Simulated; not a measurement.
Timings for AlBSiH5O: PBE, CCSD(T) and more

AlBSiH5O has 9 atoms, and is taken here with a charge of +1 and with spin multiplicity 1. A run at the CCSD(T)/def2-TZVPP level (216 basis functions) took 67 s, on 2 threads of an Arm Neoverse V2. Every run below took under five minutes.

Neighbour distances include: Al–Si 2.38 Å, B–Si 2.09 Å, Al–B 2.12 Å, B–O 1.51 Å. Single points, computed with an electronic-structure code. Settings: def2-TZVPP (216 functions). Hardware for each run: 2 threads of an Arm Neoverse V2.

Method     Energy (hartree)  Correlation energy (hartree)  HOMO–LUMO gap (eV)  Wall time  Notes
PBE-D4     −634.33753        –                             –                   2.7 s
r²SCAN-D4  −634.62603        –                             –                   5.5 s
B3LYP-D4   −634.79382        –                             –                   3.7 s
PBE0-D4    −634.38791        –                             3.27                3.8 s
ωB97M-V    −634.64960        –                             –                   13 s
CCSD(T)    −633.64860        −0.61070                      –                   67 s       12 frozen orbitals

At the same numerical settings on the same kind of machine, r²SCAN-D4 took about 2.0 times as long as PBE-D4, ωB97M-V about 4.6 times and CCSD(T) about 25 times.

The CCSD(T) run was launched with:
    dft run in.yaml --threads 2 --pin off --events-out ev --progress --plain --max-ram 4352MiB

Each time is the wall time of a single run on a host shared with other jobs, which makes it rough. The times of the program are those of a development build of December 2026. Unless noted, its times include a search for a lower state from other starts. Results belong to these settings; their convergence is not shown here.
